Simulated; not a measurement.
# BSi11O24: results and run times by method

The system is a supercell of composition BSi11O24. A run at the HSE06 level (36 atoms, 1×1×1 shifted k mesh) finished in 53 s, on 8 threads of an Intel Xeon 6975P-C (Granite Rapids), building on an earlier run. Every run below took under a minute.

Cell: 36 atoms, edges of 7.454, 7.454 and 10.042 Å, angles of 70.3°, 70.3° and 71.4°, 13.36 Å³ per atom. Single points with forces, run with an electronic-structure code. Settings: a 1×1×1 shifted k mesh; spin-polarised; total moment held. Each run used 8 threads of an Intel Xeon 6975P-C (Granite Rapids).
- LDA (plane waves to 420 eV with PAW (an earlier set)): 2.8 s; gap 0.13 eV, largest force 0.380 eV/Å, net moment 1.00 μB
- PBE (plane waves to 550 eV with PAW (an earlier set)): 4.7 s; gap 0.16 eV, largest force 0.017 eV/Å, net moment 1.00 μB
- r²SCAN (plane waves to 500 eV with PAW (an earlier set)): 6.1 s; gap 0.19 eV, largest force 0.297 eV/Å, net moment 1.00 μB
- HSE06 (plane waves to 420 eV with PAW (an earlier set); started from an earlier run; also populations, field gradients and analysis of states): 53 s; gap 0.98 eV, largest force 0.947 eV/Å, net moment 1.00 μB

No ratio to PBE is drawn for r²SCAN or HSE06, since the runs differ in settings. The gap is 0.85 eV wider with HSE06 than with LDA.

The HSE06 run was launched with `dft run input.yaml --threads 8 --pin off --max-ram 18841MiB --backend cpu --events-out ev --progress --plain --runs-dir out`.

Times are wall-clock times, each measured once on a shared host, where other jobs can slow it. The times of the program are those of a development build of December 2026. With spin, its times can include a search for a lower state. Gaps lie between the cell's highest filled and lowest empty level on the k mesh. The 1×1×1 mesh is coarse, and a denser one would cost more. Results belong to these settings; their convergence is not shown here.
